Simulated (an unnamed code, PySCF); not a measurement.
# C7H8 at 5 levels of theory: results, times and hardware

C7H8 (SMILES C#CC1CC1C=C) has 15 atoms, and is taken here as neutral and with spin multiplicity 1. A run at the CCSD(T)/def2-SVP level (138 basis functions) took 41 s in the unnamed code, on 2 threads of an Arm Neoverse V2.

Neighbour distances: C–C 1.20 to 1.52 Å, C–H 1.05 to 1.08 Å. NMR calculations with field gradients, run with PySCF 2.14.0 (with in-house routines). Settings: density fitting. Each run used 1 thread of an AMD EPYC 9R14 (Zen 4).
- PW91 (pcSseg-1, 159 functions): mean C shielding 111.7 ppm, mean H shielding 28.77 ppm, HOMO–LUMO gap 5.14 eV
- PBE0 (6-311G**, 174 functions; continuum solvent, benzene): mean C shielding 121.2 ppm, mean H shielding 29.08 ppm, HOMO–LUMO gap 7.30 eV

Another geometry was used too. Neighbour distances: C–C 1.21 to 1.53 Å, C–H 1.07 to 1.10 Å. Single points, computed with the unnamed code. Each one ran with 2 threads of an Arm Neoverse V2.
- MP2 (def2-TZVPP, 329 functions; 7 frozen orbitals): 14 s; energy −270.83161 hartree, correlation energy −1.11959 hartree
- CCSD(T) (def2-SVP, 138 functions; 7 frozen orbitals): 41 s; energy −270.43970 hartree, correlation energy −1.02258 hartree

No ratio is drawn from the two times, since the runs differ in settings.

Neighbour distances: C–C 1.20 to 1.52 Å, C–H 1.05 to 1.08 Å. Single point, run with the unnamed code. Settings: def2-SVP (138 functions); no search from other starts. r²SCAN-D4 took 2.9 s on 2 threads of an Arm Neoverse V2. Result: energy −271.06464 hartree, HOMO–LUMO gap 5.36 eV.

The CCSD(T)/def2-SVP run was launched with `dft run input.yaml --threads 2 --pin off --max-ram 5220MiB --events-out events.jsonl --progress --plain --runs-dir runs`.

Times are wall-clock times, each measured once on a shared host, where other jobs can slow it. The times of the unnamed code are those of a development build of December 2026. Unless noted, its times include a search for a lower state from other starts. Results belong to these settings; their convergence is not shown here.
